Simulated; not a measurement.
# What PBE and PBE0 cost for Sn2Ge2

Sn2Ge2 has 4 atoms, and is taken here with a charge of −1 and with spin multiplicity 2. A run at the PBE0-D4/def2-TZVPD level (220 basis functions) needed 24 s, on 2 threads of an AMD EPYC 7R13 (Zen 3). Every run below took under a minute.

Neighbour distances: Sn–Sn 2.90 Å, Sn–Ge 2.60 to 2.79 Å, Ge–Ge 2.39 Å. Single points, computed with an electronic-structure code. Settings: def2-TZVPD (220 functions); unrestricted; no search from other starts; core potential. Each run used 2 threads of an AMD EPYC 7R13 (Zen 3).
- PBE-D4 (started from an earlier run): 8.5 s; energy −4582.15563 hartree
- r²SCAN-D4 (started from an earlier run): 19 s; energy −4582.91150 hartree
- PBE0-D4: 24 s; energy −4582.26150 hartree

No ratio to PBE-D4 is drawn for r²SCAN-D4 or PBE0-D4, because of different settings or a start from an earlier run. The highest filled level lies above zero in at least one run, where the extra charge is then held only by the finite basis.

The PBE0-D4 run was launched with `dft run in.yaml --threads 2 --pin off --events-out ev --progress --plain --max-ram 32768MiB --backend cpu`.

Each time is the wall time of a single run on a host shared with other jobs, which makes it rough. The program was a development build of December 2026, and later builds may differ in speed. Results belong to these settings; their convergence is not shown here.
